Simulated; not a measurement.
# Timings for MoO2ClF: r²SCAN, CCSD(T) and more

MoO2ClF (SMILES [O]=[Mo](=[O])([F])[Cl]) has 5 atoms, and is taken here as neutral and with spin multiplicity 3, which need not be its ground state. A run at the CCSD(T)/def2-SVP level (91 basis functions) needed 77 s, on 2 threads of an Arm Neoverse V1.

Neighbour distances: Mo–Cl 2.28 Å, Mo–F 1.85 Å, Mo–O 1.65 to 1.88 Å. Single points, computed with an electronic-structure code. Settings: unrestricted; core potential. Hardware for each run: 2 threads of an Arm Neoverse V1.
- MP2 (def2-TZVPP, 191 functions; 8 frozen orbitals): 53 s; energy −777.79424 hartree, correlation energy −1.40868 hartree
- CCSD(T) (def2-SVP, 91 functions; 8 frozen orbitals): 77 s; energy −776.93463 hartree, correlation energy −1.06392 hartree

No cost ratio is given, since the runs differ in settings.

Another geometry was used too. Neighbour distances: Mo–Cl 2.26 Å, Mo–F 1.84 Å, Mo–O 1.66 Å. Single point, computed with an electronic-structure code. Settings: def2-TZVPD (206 functions); unrestricted; core potential. PBE0 took 43 s on 2 threads of an Arm Neoverse V1. Result: energy −778.46093 hartree.

Another geometry was used too. Neighbour distances: Mo–Cl 2.36 Å, Mo–F 1.76 Å, Mo–O 1.64 to 1.66 Å. Single point, run with an electronic-structure code. Settings: def2-SVP (91 functions); unrestricted; no search from other starts; core potential. r²SCAN-D4 took 5.4 s on 2 threads of an Arm Neoverse V1. Result: energy −778.28958 hartree.

The CCSD(T)/def2-SVP run was launched with `dft run input.yaml --threads 2 --pin off --max-ram 5220MiB --events-out events.jsonl --progress --plain --runs-dir runs`.

Times are wall-clock times, each measured once on a host shared with other jobs, which makes it rough. The program was a development build of December 2026, and later builds may differ in speed. Unless noted, its times include a search for a lower state from other starts. The results hold for the settings shown, and need not be converged.
